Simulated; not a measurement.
AgGeH4 at 6 levels of theory: results, times and hardware

AgGeH4 (SMILES [Ag+].[GeH4]) has 6 atoms, and is taken here with a charge of +1 and with spin multiplicity 1. A run at the CCSD(T)/def2-TZVPPD level (178 basis functions) needed 60 s, on 4 threads of an Arm Neoverse V1. Every run below took under five minutes.

Neighbour distances: Ge–H 1.52 to 1.66 Å. No bond of normal length joins Ag and GeH4, which come within 2.62 Å. Single points, run with an electronic-structure code. Settings: def2-TZVPPD (178 functions); core potential. Each run used 4 threads of an Arm Neoverse V1.

Method     Energy (hartree)  Correlation energy (hartree)  HOMO–LUMO gap (eV)  Wall time  Notes
PBE-D4     −2225.77642       –                             –                   1.4 s
r²SCAN-D4  −2226.12526       –                             –                   2.6 s
B3LYP-D4   −2226.20542       –                             –                   2.0 s
PBE0-D4    −2225.82585       –                             4.70                1.7 s
ωB97M-V    −2225.89997       –                             –                   6.0 s
CCSD(T)    −2224.49235       −0.92004                      –                   60 s       9 frozen orbitals

At the same numerical settings on the same kind of machine, r²SCAN-D4 took about 1.9 times as long as PBE-D4, ωB97M-V about 4.5 times and CCSD(T) about 44 times.

The CCSD(T) run was launched with:
    dft run in.yaml --threads 4 --pin off --events-out ev --progress --plain --max-ram 9574MiB

Each time is the wall time of a single run on a host shared with other jobs, which makes it rough. The program was a development build of December 2026, and later builds may differ in speed. Unless noted, its times include a search for a lower state from other starts. Results belong to these settings; their convergence is not shown here.
